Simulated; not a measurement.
# The cost of calculations on LiZn15O16

The system is a supercell of composition LiZn15O16. A run at the HSE06 level (32 atoms, 1×1×1 shifted k mesh) needed 4.7 min, on 8 threads of an AMD EPYC 7R43 (Zen 3), building on an earlier run. Every run below took under five minutes.

Cell: 32 atoms, edges of 6.560, 6.560 and 10.588 Å, angles of 90°, 90° and 120°, 12.33 Å³ per atom. Single points with forces, run with an electronic-structure code. Settings: a 1×1×1 shifted k mesh; spin-polarised; total moment held. Hardware for each run: 8 threads of an AMD EPYC 7R43 (Zen 3).

| Method | Basis | Gap (eV) | Largest force (eV/Å) | Net moment (μB) | Wall time | Notes |
| --- | --- | --- | --- | --- | --- | --- |
| PBE | PAW (an earlier set), 550 eV | 0.05 | 0.043 | 1.00 | 21 s |  |
| r²SCAN | PAW (an earlier set), 500 eV | 0.09 | 0.225 | 1.00 | 32 s |  |
| HSE06 | PAW (an earlier set), 420 eV | 0.60 | 0.501 | 1.00 | 4.7 min | started from an earlier run; also populations, field gradients and analysis of states |

No ratio to PBE is drawn for r²SCAN or HSE06, since the runs differ in settings. At one k point in this cell, the results of HSE06 may be off.

The HSE06 run was launched with `dft run input.yaml --threads 8 --pin off --max-ram 19783MiB --backend cpu --events-out ev --progress --plain --runs-dir out`.

Each time is the wall time of a single run on a shared host, where other jobs can slow it. The program was a development build of December 2026, and later builds may differ in speed. With spin, its times can include a search for a lower state. Gaps lie between the cell's highest filled and lowest empty level on the k mesh. The 1×1×1 mesh is coarse, and a denser one would cost more. Results belong to these settings; their convergence is not shown here.
